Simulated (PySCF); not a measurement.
# C4H4FLa: results and run times by method

C4H4FLa has 10 atoms, and is taken here as neutral and with spin multiplicity 1. A run at the PBE0 level (123 basis functions) finished in 7.5 s in PySCF, on 2 threads of an Arm Neoverse V2, building on an earlier run. Every run below took under a minute.

Neighbour distances: La–F 2.15 Å, La–C 2.51 to 2.73 Å, C–C 1.45 to 1.48 Å, C–H 1.10 Å. Single points with forces, computed with PySCF 2.14.0. Settings: La lcecp-1-SVP with ECP46, C def2-SVP, H def2-SVP, F def2-SVP (123 functions); density fitting; started from an earlier run. Hardware for each run: 2 threads of an Arm Neoverse V2.

| Method | Energy (hartree) | HOMO–LUMO gap (eV) | Dipole (D) | Wall time |
| --- | --- | --- | --- | --- |
| BLYP | −285.94257 | 1.19 | 5.59 | 10 s |
| M06-L | −286.02478 | 2.06 | 6.65 | 18 s |
| TPSS | −286.11629 | 1.50 | 6.01 | 12 s |
| PBE0 | −285.77879 | 2.84 | 6.41 | 7.5 s |

No ratio to BLYP is drawn for M06-L, TPSS or PBE0, because of a start from an earlier run.

The PBE0 run was launched with `OMP_NUM_THREADS=2 python run.py`.

Each time is the wall time of a single run on a host shared with other jobs, which makes it rough. Results belong to these settings; their convergence is not shown here.
